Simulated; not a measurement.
Si37C37H42 at 2 levels of theory: results, times and hardware

The system is a wire of composition Si37C37H42. A run at the HSE06 level (116 atoms, 1×1×2 k mesh) finished in 2.5 min, on one NVIDIA GB300 GPU and 8 threads of an Arm Neoverse V2. Every run below took under five minutes.

Cell: 116 atoms, edges of 23.000, 23.000 and 7.546 Å, angles of 90°. Single point with forces, populations and analysis of states, computed with an electronic-structure code. Settings: plane waves to 420 eV with PAW; a 1×1×2 k mesh; no spin polarisation. HSE06 took 2.5 min on one NVIDIA GB300 GPU and 8 threads of an Arm Neoverse V2. Result: gap 3.60 eV, largest force 0.373 eV/Å.

Starting cell: 116 atoms, edges of 23.000, 23.000 and 7.546 Å, angles of 90°. Its atoms' positions may differ from those above. Relaxation of the atoms, computed with an electronic-structure code. Further output: populations. Settings: plane waves to 420 eV with PAW; a 1×1×3 k mesh; no spin polarisation. PBEsol took 19 s on one NVIDIA GB300 GPU and 8 threads of an Arm Neoverse V2. Result: gap 2.52 eV.

Each time is the wall time of a single run on a shared host, where other jobs can slow it. Other jobs may have used the GPU too. The times of the program are those of a development build of December 2026. Gaps lie between the cell's highest filled and lowest empty level on the k mesh. Results belong to these settings; their convergence is not shown here.
